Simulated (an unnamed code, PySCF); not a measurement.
# What PBE and CCSD(T) cost for CNO

CNO (SMILES N#C[O-]) has 3 atoms, and is taken here with a charge of −1 and with spin multiplicity 1. A run at the CCSD(T)/jun-cc-pV(T+d)Z level (117 basis functions) finished in 42 s in PySCF, on 1 thread of an Arm Neoverse V2.

Neighbour distances at the start: C–O 1.22 Å, C–N 1.19 Å. Geometry optimisations, run with the unnamed code.

| Method | Basis | Energy (hartree) | Correlation energy (hartree) | Notes |
| --- | --- | --- | --- | --- |
| PBE-D4 | def2-TZVPPD (114 functions) | −168.02398 | – |  |
| r²SCAN-D4 | def2-TZVPPD (114 functions) | −168.11452 | – |  |
| B3LYP-D4 | def2-TZVPPD (114 functions) | −168.20662 | – |  |
| B2PLYP | def2-TZVPPD (114 functions) | −168.08883 | – | 3 frozen orbitals |
| MP2 | def2-TZVPPD (114 functions) | −167.86573 | −0.58942 | 3 frozen orbitals |
| CCSD(T) | aug-cc-pV(T+d)Z | −167.89348 | −0.62144 | 3 frozen orbitals |

No ratio to PBE-D4/def2-TZVPPD is drawn for the higher levels, because of different hardware or settings or possibly different numbers of steps.

Another geometry was used too. Neighbour distances: C–O 1.17 Å, C–N 1.23 Å. Single points, computed with PySCF 2.14.0 (with in-house routines).

| Method | Basis | Energy (hartree) | Correlation energy (hartree) | HOMO–LUMO gap (eV) | Wall time | Hardware | Notes |
| --- | --- | --- | --- | --- | --- | --- | --- |
| PBE-D3(BJ) | ma-def2-TZVP (105 functions) | −168.01924 | – | 3.22 | 2.3 s | 1 thread, Arm Neoverse V1 | density fitting |
| r²SCAN-D3(BJ) | ma-def2-TZVP (105 functions) | −168.11031 | – | 3.90 | 3.5 s | 1 thread, Arm Neoverse V1 | density fitting |
| HF | ma-def2-TZVP (105 functions) | −167.27328 | – | 8.85 | 0.29 s | 1 thread, Arm Neoverse V1 | density fitting |
| HSE06 | ma-def2-TZVP (105 functions) | −168.02282 | – | 4.25 | 2.6 s | 1 thread, Arm Neoverse V1 | density fitting |
| MP2 | jun-cc-pV(T+d)Z (117 functions) | −167.85877 | −0.59132 | – | 2.0 s | 1 thread, Arm Neoverse V2 | 3 frozen orbitals |
| CCSD(T) | jun-cc-pV(T+d)Z (117 functions) | −167.87995 | −0.61250 | – | 42 s | 1 thread, Arm Neoverse V2 | 3 frozen orbitals |

No ratio to PBE-D3(BJ)/ma-def2-TZVP is drawn for the higher levels, because of different hardware or settings or a very short run. The highest filled level lies above zero in at least one run, where the extra charge is then held only by the finite basis. MP2/jun-cc-pV(T+d)Z gives 97 % of the correlation energy of CCSD(T)/jun-cc-pV(T+d)Z.

The CCSD(T)/aug-cc-pV(T+d)Z run was launched with `dft run input.yaml --threads 4 --pin off --max-ram 10240MiB --backend cpu --events-out ev --progress --plain --runs-dir out`.

Times are wall-clock times, each measured once on a host shared with other jobs, which makes it rough. The unnamed code was a development build of December 2026. Results belong to these settings; their convergence is not shown here.
